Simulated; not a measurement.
# Os4Ga: results and run times by method

The system is a crystal of composition Os4Ga. A run at the r²SCAN level (5 atoms, 8×8×12 k mesh) took 3.0 min, on 1 thread of an Intel Xeon at 2.7 GHz. Every run below took under five minutes.

Cell: 5 atoms, space group Cmmm, edges of 6.357, 6.357 and 2.771 Å, angles of 90°, 90° and 139.4°, 14.58 Å³ per atom. Single points with forces, stress, bands on a path, DOS, Bader charges, populations and fields on a grid, run with an electronic-structure code. Settings: an 8×8×12 k mesh; no spin polarisation. Each one ran with 1 thread of an Intel Xeon at 2.7 GHz.

| Method | Basis | Gap (eV) | Pressure (GPa) | Largest force (eV/Å) | Wall time |
| --- | --- | --- | --- | --- | --- |
| PBE | PAW, 420 eV | none | 0.0 | 0.000 | 2.2 min |
| r²SCAN | PAW, 500 eV | none | −6.7 | 0.074 | 3.0 min |

No ratio is drawn from the two times, since the runs differ in settings.

The r²SCAN run was launched with `dft run input.yaml --threads 1 --pin off --max-ram 2560MiB --backend cpu --events-out ev --progress --plain --runs-dir out`.

Times are wall-clock times, each measured once on a host shared with other jobs, which makes it rough. The times of the program are those of a development build of December 2026. Results belong to these settings; their convergence is not shown here.
